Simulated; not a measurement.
# SiN2H3 at 2 levels of theory: results, times and hardware

SiN2H3 has 6 atoms, and is taken here with a charge of +1 and with spin multiplicity 3, which need not be its ground state. A run at the r²SCAN-D4/def2-SVP level (61 basis functions) took 8.2 s, on 1 thread of an Intel Xeon at 2.5 GHz (Skylake/Cascade Lake).

Neighbour distances: Si–N 1.60 Å, N–H 1.01 Å. No bond of normal length joins NH3 and SiN, which come within 1.99 Å. Single points, computed with an electronic-structure code. Settings: unrestricted. Hardware for each run: 1 thread of an Intel Xeon at 2.5 GHz (Skylake/Cascade Lake).

| Method | Basis | Energy (hartree) | Wall time | Notes |
| --- | --- | --- | --- | --- |
| r²SCAN-D4 | def2-SVP (61 functions) | −400.09863 | 8.2 s | no search from other starts |
| HF | STO-3G (22 functions) | −394.51098 | 3.6 s |  |

No ratio is drawn from the two times, since the runs differ in settings. ⟨S²⟩ of the unrestricted determinant reaches 2.43, against 2.00 for a pure spin state. A busy host probably lengthened the run of HF/STO-3G.

The r²SCAN-D4/def2-SVP run was launched with `dft run input.yaml --threads 1 --pin off --max-ram 2610MiB --events-out events.jsonl --progress --plain --runs-dir runs`.

Each time is the wall time of a single run on a host shared with other jobs, which makes it rough. The times of the program are those of a development build of December 2026. Unless noted, its times include a search for a lower state from other starts. Results belong to these settings; their convergence is not shown here.
